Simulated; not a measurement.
# LiGaH: results and run times by method

LiGaH has 3 atoms, and is taken here as neutral and with spin multiplicity 6, which need not be its ground state. A run at the CCSD(T)/def2-QZVPP level (154 basis functions) took 30 s, on 1 thread of an Arm Neoverse V2. Every run below took under a minute.

Neighbour distances: Li–Ga 2.35 Å, Ga–H 1.57 Å. Single points, run with an electronic-structure code. Settings: def2-QZVPP (154 functions). Each one ran with 1 thread of an Arm Neoverse V2.

| Method | Energy (hartree) | Correlation energy (hartree) | Wall time | Notes |
| --- | --- | --- | --- | --- |
| BLYP | −1932.66579 | – | 8.0 s | unrestricted |
| PBE | −1932.29885 | – | 7.0 s | unrestricted |
| B97M-V | −1932.24435 | – | 24 s | unrestricted |
| r²SCAN | −1932.61105 | – | 11 s | unrestricted |
| HF | −1931.00938 | – | 6.0 s | unrestricted |
| B3LYP | −1932.66183 | – | 6.5 s | unrestricted |
| PBE0 | −1932.34720 | – | 6.5 s | unrestricted |
| ωB97M-V | −1932.48140 | – | 26 s | unrestricted |
| B2PLYP | −1932.17456 | – | 10 s | 15 frozen orbitals; unrestricted |
| CCSD(T) | −1931.03472 | −0.02775 | 30 s | 15 frozen orbitals; restricted open-shell |

No ratio to PBE is drawn for the higher levels, because of different settings or searches for a lower state.

The CCSD(T) run was launched with `dft run in.yaml --threads 1 --pin off --events-out ev --progress --plain --max-ram 2393MiB`.

Times are wall-clock times, each measured once on a host shared with other jobs, which makes it rough. The program was a development build of December 2026, and later builds may differ in speed. Unless noted, its times include a search for a lower state from other starts. The results hold for the settings shown, and need not be converged.
